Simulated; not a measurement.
# C3H5ClO2S at 3 levels of theory: results, times and hardware

C3H5ClO2S (SMILES CS(=O)(=O)C=CCl) has 12 atoms, and is taken here as neutral and with spin multiplicity 1. A run at the CCSD(T)/def2-SVP level (131 basis functions) needed 20 s, on 4 threads of an Arm Neoverse V1. Every run below took under a minute.

Neighbour distances include: S–O 1.47 Å, C–Cl 1.73 Å, C–S 1.79 to 1.80 Å, C–C 1.33 Å. Single points, computed with an electronic-structure code. Each one ran with 4 threads of an Arm Neoverse V1.

| Method | Basis | Energy (hartree) | Correlation energy (hartree) | Wall time | Notes |
| --- | --- | --- | --- | --- | --- |
| MP2 | def2-TZVPP (309 functions) | −1124.68498 | −1.34718 | 7.5 s | 15 frozen orbitals |
| CCSD(T) | def2-SVP (131 functions) | −1123.80149 | −1.13859 | 20 s | 15 frozen orbitals |

No ratio is drawn from the two times, since the runs differ in settings.

Another geometry was used too. Neighbour distances include: S–O 1.43 to 1.44 Å, C–Cl 1.71 Å, C–S 1.80 to 1.81 Å, C–C 1.32 Å. Single point, run with an electronic-structure code. Settings: def2-SVP (131 functions); no search from other starts. r²SCAN-D4 took 1.8 s on 4 threads of an Arm Neoverse V1. Result: energy −1125.40359 hartree.

The CCSD(T)/def2-SVP run was launched with `dft run input.yaml --threads 4 --pin off --max-ram 7830MiB --events-out events.jsonl --progress --plain --runs-dir runs`.

Times are wall-clock times, each measured once on a shared host, where other jobs can slow it. The program was a development build of December 2026, and later builds may differ in speed. Unless noted, its times include a search for a lower state from other starts. Results belong to these settings; their convergence is not shown here.
